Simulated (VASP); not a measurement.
# Timings for Sr3BiP: LDA, r²SCAN and more

The system is a crystal of composition Sr3BiP. A run at the r²SCAN level (5 atoms, 6×6×6 k mesh) finished in 5.6 min in VASP, with 1 MPI rank on an Intel Xeon.

Cell: 5 atoms, space group Pm-3m, edges of 5.777 Å, angles of 90°, 38.55 Å³ per atom. Single points, computed with VASP 6.6.1. Settings: no spin polarisation.

| Method | Basis | k mesh | Gap (eV) | Pressure (GPa) | Wall time | Hardware | Notes |
| --- | --- | --- | --- | --- | --- | --- | --- |
| LDA | PAW (Bi_d, P, Sr_sv), 520 eV | 4×4×4 | none | −2.3 | 69 s | 1 MPI rank, Intel Xeon Platinum 8488C (Sapphire Rapids) |  |
| PBEsol | PAW (Bi_d, P, Sr_sv), 520 eV | 4×4×4 | none | −1.2 | 53 s | 1 MPI rank, Intel Xeon Platinum 8488C (Sapphire Rapids) |  |
| r²SCAN | PAW (Bi_d, P, Sr_sv), 550 eV | 6×6×6 | 0.36 | −0.3 | 5.6 min | 1 MPI rank, Intel Xeon | also fields on a grid |

No ratio to LDA is drawn for r²SCAN, since the runs differ in hardware and settings. The time of r²SCAN includes a first step with PBE, which took 1.9 min.

Each step of the r²SCAN run was launched with `mpirun -np 1 vasp_std > vasp.out`.

Each time is the wall time of a single run on a host shared with other jobs, which makes it rough. Gaps are read on the k mesh, which can miss the band edges. Results belong to these settings; their convergence is not shown here.
